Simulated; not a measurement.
# CH3FGeO: results and run times by method

CH3FGeO (SMILES [OH][Ge][CH2]F) has 7 atoms, and is taken here as neutral and with spin multiplicity 1. A run at the r²SCAN-D4/def2-SVP level (89 basis functions) finished in 1.1 s, on 2 threads of an Arm Neoverse V2. Every run below took under ten seconds.

Neighbour distances include: Ge–O 1.74 Å, Ge–C 2.11 Å, C–F 1.40 Å, O–H 0.96 Å. Single points, run with an electronic-structure code. Hardware for each run: 2 threads of an Arm Neoverse V2.
- r²SCAN-D4 (def2-SVP, 89 functions; no search from other starts): 1.1 s; energy −2291.42803 hartree
- HF (STO-3G, 36 functions): 0.14 s; energy −2262.74650 hartree

No ratio is drawn from the two times, since the runs differ in settings.

The r²SCAN-D4/def2-SVP run was launched with `dft run input.yaml --threads 2 --pin off --max-ram 4350MiB --events-out events.jsonl --progress --plain --runs-dir runs`.

Times are wall-clock times, each measured once on a host shared with other jobs, which makes it rough. The program was a development build of December 2026, and later builds may differ in speed. Unless noted, its times include a search for a lower state from other starts. The results hold for the settings shown, and need not be converged.
